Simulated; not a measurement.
# C2H5NO: results and run times by method

C2H5NO has 9 atoms, and is taken here with a charge of +1 and with spin multiplicity 2. A run at the CAM-B3LYP/ANO-RCC-VTZP level (190 basis functions) took 4.3 min, on 2 threads of an Arm Neoverse V1. Every run below took under five minutes.

Neighbour distances include: C–O 1.40 to 1.47 Å, C–N 1.41 Å, C–C 1.43 Å, N–H 0.94 to 1.00 Å. The geometry need not be a minimum. Single point with forces, computed with an electronic-structure code. Settings: ANO-RCC-VTZP (190 functions); unrestricted. CAM-B3LYP took 4.3 min on 2 threads of an Arm Neoverse V1. Result: energy −208.87835 hartree.

Another geometry was used too. Neighbour distances: C–N 1.76 Å, C–C 1.81 Å, N–H 1.26 Å. No bond of normal length joins its 5 pieces, which come within 1.36 Å. The geometry need not be a minimum. Single point with forces, computed with an electronic-structure code. Settings: 6-31G (46 functions); unrestricted. ωB97M-V took 75 s on 2 threads of an Arm Neoverse V1. Result: energy −208.35288 hartree.

The CAM-B3LYP/ANO-RCC-VTZP run was launched with `dft run in.yaml --threads 2 --pin off --events-out ev --progress --plain --max-ram 4352MiB`.

Times are wall-clock times, each measured once on a shared host, where other jobs can slow it. The times of the program are those of a development build of December 2026. Unless noted, its times include a search for a lower state from other starts. The results hold for the settings shown, and need not be converged.
